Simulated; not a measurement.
Timings for C3H6O2S: PBE, PBE0 and more

C3H6O2S (SMILES COC.O=C=S) has 12 atoms, and is taken here as neutral and with spin multiplicity 1. A run at the PBE0-D4/def2-SVP level (118 basis functions) needed 1.7 s, on 4 threads of an Arm Neoverse N1. Every run below took under a minute.

Neighbour distances: C–S 1.56 Å, C–O 1.15 to 1.40 Å, C–H 1.09 to 1.10 Å. No bond of normal length joins C2H6O and COS, which come within 2.92 Å. Single points, computed with an electronic-structure code. Each run used 4 threads of an Arm Neoverse N1.

Method     Basis                     Energy (hartree)  Wall time  Notes
LDA        def2-TZVPP                −663.14489        2.3 s
PBE-D4     def2-TZVPP                −666.21723        3.7 s
r²SCAN-D4  def2-TZVPP                −666.52232        7.5 s
B3LYP-D4   def2-TZVPP                −666.72888        5.0 s
PBE0-D4    def2-SVP (118 functions)  −665.80274        1.7 s
ωB97M-V    def2-TZVPP                −666.56647        15 s
B2PLYP     def2-TZVPP                −666.36441        11 s       10 frozen orbitals

With matching settings and hardware, r²SCAN-D4/def2-TZVPP took about 2.1 times as long as PBE-D4/def2-TZVPP, ωB97M-V/def2-TZVPP about 4.2 times and B2PLYP/def2-TZVPP about 3.1 times. No ratio to PBE-D4/def2-TZVPP is drawn for PBE0-D4/def2-SVP, since the runs differ in settings.

The PBE0-D4/def2-SVP run was launched with:
    dft run input.yaml --threads 4 --pin off --max-ram 10240MiB --backend cpu --events-out ev --progress --plain --runs-dir out

Each time is the wall time of a single run on a shared host, where other jobs can slow it. The program was a development build of December 2026, and later builds may differ in speed. Unless noted, its times include a search for a lower state from other starts. Results belong to these settings; their convergence is not shown here.
